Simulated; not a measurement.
# How long does CCSD(T) take for MgSiH3O?

MgSiH3O has 6 atoms, and is taken here with a charge of +1 and with spin multiplicity 1. A run at the CCSD(T)/def2-TZVPP level (147 basis functions) needed 30 s, on 2 threads of an Arm Neoverse N1. Every run below took under a minute.

Neighbour distances include: Si–O 1.76 Å, Mg–O 1.99 Å, Si–H 1.51 Å, Mg–H 1.66 Å. Single points, computed with an electronic-structure code. Settings: def2-TZVPP (147 functions). Each run used 2 threads of an Arm Neoverse N1.
- PBE-D4: 2.2 s; energy −566.02801 hartree
- r²SCAN-D4: 5.0 s; energy −566.28667 hartree
- B3LYP-D4: 3.1 s; energy −566.43697 hartree
- PBE0-D4: 2.6 s; energy −566.07231 hartree, HOMO–LUMO gap 4.71 eV
- ωB97M-V: 11 s; energy −566.33096 hartree
- CCSD(T) (7 frozen orbitals): 30 s; energy −565.55409 hartree, correlation energy −0.58487 hartree

On like hardware and at like settings, r²SCAN-D4 took about 2.2 times as long as PBE-D4, ωB97M-V about 4.8 times and CCSD(T) about 14 times.

The CCSD(T) run was launched with `dft run in.yaml --threads 2 --pin off --events-out ev --progress --plain --max-ram 4352MiB`.

Each time is the wall time of a single run on a host shared with other jobs, which makes it rough. The times of the program are those of a development build of December 2026. Unless noted, its times include a search for a lower state from other starts. Results belong to these settings; their convergence is not shown here.
